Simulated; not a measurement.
The cost of calculations on GeP2O

GeP2O (SMILES P#P.[O]=[Ge]) has 4 atoms, and is taken here as neutral and with spin multiplicity 1. A run at the CCSD(T)/6-31G* level (88 basis functions) took 20 s, on 1 thread of an Intel Xeon at 2.5 GHz (Skylake/Cascade Lake). Every run below took under a minute.

Neighbour distances: Ge–O 1.58 Å, P–P 1.89 Å. No bond of normal length joins GeO and P2, which come within 3.14 Å. Single points, computed with an electronic-structure code. Settings: 6-31G* (88 functions). Each one ran with 1 thread of an Intel Xeon at 2.5 GHz (Skylake/Cascade Lake).

Method           Energy (hartree)  Correlation energy (hartree)  Wall time  Notes
BLYP-D3(BJ)-ATM  −2834.68349       –                             3.6 s
PBE              −2833.90620       –                             4.2 s
B97M-V           −2834.00795       –                             22 s
HF               −2831.34776       –                             4.8 s
B3LYP            −2834.67784       –                             7.5 s
r²SCANh          −2834.47229       –                             11 s
ωB97M-V          −2834.43401       –                             19 s
B2PLYP           −2833.92078       –                             15 s       20 frozen orbitals
MP2              −2832.01603       −0.66827                      7.3 s      20 frozen orbitals
RPA@PBE          −2832.26590       −0.97114                      8.2 s      20 frozen orbitals
CCSD(T)          −2832.04446       −0.69670                      20 s       20 frozen orbitals

On like hardware and at like settings, ωB97M-V took about 5.3 times as long as BLYP-D3(BJ)-ATM, and RPA@PBE about 2.3 times. No ratio to BLYP-D3(BJ)-ATM is drawn for some of the others, because of different settings or possibly different loads on the hosts. MP2 gives 96 % of the correlation energy of CCSD(T). A busy host probably lengthened the runs of B97M-V, B2PLYP and CCSD(T).

The CCSD(T) run was launched with:
    dft run job.yaml --threads 1 --pin off --max-ram 2610MiB --events-out events.jsonl --progress --plain --runs-dir runs

Times are wall-clock times, each measured once on a shared host, where other jobs can slow it. The program was a development build of December 2026, and later builds may differ in speed. Unless noted, its times include a search for a lower state from other starts. Results belong to these settings; their convergence is not shown here.
